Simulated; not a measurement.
# How long does CCSD(T) take for C3H8Cl3NSn?

C3H8Cl3NSn (SMILES CC[N](C)[Sn]([Cl])([Cl])[Cl]) has 16 atoms, and is taken here as neutral and with spin multiplicity 1. A run at the CCSD(T)/def2-TZVPP level (412 basis functions) took 56 s, on one NVIDIA H100 GPU and 5 threads of an AMD EPYC 7R13 (Zen 3). Every run below took under a minute.

Neighbour distances include: Sn–Cl 2.30 to 2.32 Å, Sn–N 2.00 Å, C–N 1.45 Å, C–C 1.51 Å. Single points, computed with an electronic-structure code. Settings: core potential. Each one ran with one NVIDIA H100 GPU and 5 threads of an AMD EPYC 7R13 (Zen 3).

| Method | Basis | Energy (hartree) | Correlation energy (hartree) | HOMO–LUMO gap (eV) | Dipole (D) | Wall time | Notes |
| --- | --- | --- | --- | --- | --- | --- | --- |
| LDA | def2-TZVPP (412 functions) | −1762.67497 | – | 2.50 | – | 9.5 s |  |
| BLYP-D4 | def2-TZVPP (412 functions) | −1768.91664 | – | 2.63 | – | 5.5 s |  |
| B97M-V | def2-TZVPP (412 functions) | −1768.68149 | – | 3.32 | – | 13 s |  |
| r²SCAN-D4 | def2-TZVPP (412 functions) | −1768.93079 | – | 3.11 | 3.42 | 12 s | also forces |
| HSE06-D4 | def2-TZVPP (412 functions) | −1768.36064 | – | 4.12 | – | 16 s |  |
| PBE0-D4 | def2-TZVPP (412 functions) | −1768.39629 | – | 4.89 | – | 12 s |  |
| ωB97X-V | def2-TZVPP (412 functions) | −1768.76897 | – | 9.40 | – | 15 s |  |
| PBE-QIDH | def2-TZVPP (412 functions) | −1767.91618 | – | – | – | 15 s | 23 frozen orbitals |
| MP2 | def2-QZVPP (760 functions) | −1766.79784 | −1.94281 | – | – | 16 s | 23 frozen orbitals |
| RPA@PBE | def2-TZVPP (412 functions) | −1767.27921 | −2.57712 | – | – | 9.0 s | 23 frozen orbitals |
| CCSD(T) | def2-TZVPP (412 functions) | −1766.56616 | −1.76073 | – | – | 56 s | 23 frozen orbitals |

No ratio to LDA/def2-TZVPP is drawn for the higher levels, because of different settings or a GPU on a shared host. A busy host probably lengthened several of these runs.

The CCSD(T)/def2-TZVPP run was launched with `dft run in.yaml --threads 5 --pin off --events-out ev --progress --plain --max-ram 66560MiB --backend cuda --devices 0, --max-vram 37GiB`.

Times are wall-clock times, each measured once on a shared host, where other jobs can slow it. Other jobs may have used the GPU too. The program was a development build of December 2026, and later builds may differ in speed. Unless noted, its times include a search for a lower state from other starts. Results belong to these settings; their convergence is not shown here.
